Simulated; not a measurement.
# Timings for NaSi17N24: PBE, HSE06 and more

The system is a supercell of composition NaSi17N24. A run at the HSE06 level (42 atoms, 1×1×1 shifted k mesh) finished in 69 s, on 8 threads of an Intel Xeon Platinum 8488C (Sapphire Rapids), building on an earlier run.

Cell: 42 atoms, edges of 7.663, 7.663 and 8.778 Å, angles of 90°, 90° and 120°, 10.63 Å³ per atom. Single points with forces, computed with an electronic-structure code. Settings: spin-polarised; total moment held. Hardware for each run: 8 threads of an Intel Xeon Platinum 8488C (Sapphire Rapids).
- PBE (plane waves to 420 eV with PAW (an earlier set); 2×2×2 shifted mesh; started from an earlier run; also populations, field gradients and analysis of states): 13 s; gap 0.10 eV, largest force 0.255 eV/Å, net moment 3.00 μB
- r²SCAN (plane waves to 500 eV with PAW (an earlier set); 1×1×1 shifted mesh): 8.2 s; gap 0.32 eV, largest force 0.388 eV/Å, net moment 3.00 μB
- HSE06 (plane waves to 420 eV with PAW (an earlier set); 1×1×1 shifted mesh; started from an earlier run; also populations, field gradients and analysis of states): 69 s; gap 0.88 eV, largest force 1.420 eV/Å, net moment 3.00 μB

No ratio to PBE is drawn for r²SCAN or HSE06, since the runs differ in settings. At one k point in this cell, the results of HSE06 may be off.

The HSE06 run was launched with `dft run input.yaml --threads 8 --pin off --max-ram 18841MiB --backend cpu --events-out ev --progress --plain --runs-dir out`.

Each time is the wall time of a single run on a host shared with other jobs, which makes it rough. The times of the program are those of a development build of December 2026. With spin, its times can include a search for a lower state. Gaps lie between the cell's highest filled and lowest empty level on the k mesh. The 1×1×1 mesh is coarse, and a denser one would cost more. Results belong to these settings; their convergence is not shown here.
